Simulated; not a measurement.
# How long does r²SCAN take for Ge2SiNH5?

Ge2SiNH5 (SMILES [SiH2-][N+]#[Ge][GeH3]) has 9 atoms, and is taken here as neutral and with spin multiplicity 1. A run at the r²SCAN-D4/def2-SVP level (121 basis functions) needed 1.5 s, on 2 threads of an Intel Xeon 6975P-C (Granite Rapids).

Neighbour distances include: Ge–Ge 2.56 Å, Ge–N 1.78 Å, Si–N 1.61 Å, Ge–H 1.53 Å. Single points, computed with an electronic-structure code. Each one ran with 2 threads of an Intel Xeon 6975P-C (Granite Rapids).

| Method | Basis | Energy (hartree) | HOMO–LUMO gap (eV) | Wall time | Notes |
| --- | --- | --- | --- | --- | --- |
| r²SCAN-D4 | def2-SVP (121 functions) | −4500.48915 | 2.49 | 1.5 s | no search from other starts |
| HF | STO-3G (55 functions) | −4445.68432 | – | 0.30 s |  |

No ratio is drawn from the two times, since the runs differ in settings.

The r²SCAN-D4/def2-SVP run was launched with `dft run input.yaml --threads 2 --pin off --max-ram 4350MiB --events-out events.jsonl --progress --plain --runs-dir runs`.

Times are wall-clock times, each measured once on a host shared with other jobs, which makes it rough. The times of the program are those of a development build of December 2026. Unless noted, its times include a search for a lower state from other starts. The results hold for the settings shown, and need not be converged.
